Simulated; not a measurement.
# LiPNF: results and run times by method

LiPNF (SMILES [Li][N]=PF) has 4 atoms, and is taken here as neutral and with spin multiplicity 1. A run at the CCSD(T)/def2-TZVPP level (123 basis functions) needed 7.2 s, on 2 threads of an Arm Neoverse V2.

Neighbour distances: P–F 1.65 Å, P–N 1.51 Å, Li–N 1.75 Å. Single points, run with an electronic-structure code. Hardware for each run: 2 threads of an Arm Neoverse V2.

| Method | Basis | Energy (hartree) | Correlation energy (hartree) | HOMO–LUMO gap (eV) | Dipole (D) | Wall time | Notes |
| --- | --- | --- | --- | --- | --- | --- | --- |
| PBE0 | def2-TZVPD (137 functions) | −503.29806 | – | 4.93 | 7.41 | 1.8 s | also forces |
| CCSD(T) | def2-TZVPP (123 functions) | −502.87832 | −0.67356 | – | – | 7.2 s | 7 frozen orbitals |

No ratio is drawn from the two times, since the runs differ in settings.

The CCSD(T)/def2-TZVPP run was launched with `dft run input.yaml --threads 2 --pin off --max-ram 4350MiB --events-out events.jsonl --progress --plain --runs-dir runs`.

Each time is the wall time of a single run on a shared host, where other jobs can slow it. The times of the program are those of a development build of December 2026. Unless noted, its times include a search for a lower state from other starts. The results hold for the settings shown, and need not be converged.
